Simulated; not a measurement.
What PBE and RPA@PBE cost for C6H16N2O2W

C6H16N2O2W has 27 atoms, and is taken here as neutral and with spin multiplicity 1. A run at the RPA@PBE/def2-SVP level (252 basis functions) needed 16 s, on 4 threads of an AMD EPYC 7B13 (Zen 3), building on an earlier run. Every run below took under a minute.

Neighbour distances include: W–O 1.90 Å, W–N 1.77 Å, C–O 1.43 Å, C–C 1.53 Å. Single points, computed with an electronic-structure code. Settings: no search from other starts; core potential; started from an earlier run. Hardware for each run: 4 threads of an AMD EPYC 7B13 (Zen 3).

Method     Basis                      Energy (hartree)  Correlation energy (hartree)  HOMO–LUMO gap (eV)  Dipole (D)  Wall time  Notes
PBE-D4     def2-SVP (252 functions)   −564.54417        –                             4.21                –           4.0 s
r²SCAN-D4  def2-TZVP (446 functions)  −565.43111        –                             4.54                1.00        16 s       also forces
PBE0-D4    def2-SVP (252 functions)   −564.51123        –                             6.31                –           9.0 s
MP2        def2-SVP (252 functions)   −563.20080        −1.97379                      –                   –           9.0 s      10 frozen orbitals
RPA@PBE    def2-SVP (252 functions)   −564.11821        −3.01426                      –                   –           16 s       10 frozen orbitals

No ratio to PBE-D4/def2-SVP is drawn for the higher levels, because of different settings or a start from an earlier run.

The RPA@PBE/def2-SVP run was launched with:
    dft run in.yaml --threads 4 --pin off --events-out ev --progress --plain --max-ram 6963MiB

Each time is the wall time of a single run on a shared host, where other jobs can slow it. The program was a development build of December 2026, and later builds may differ in speed. Results belong to these settings; their convergence is not shown here.
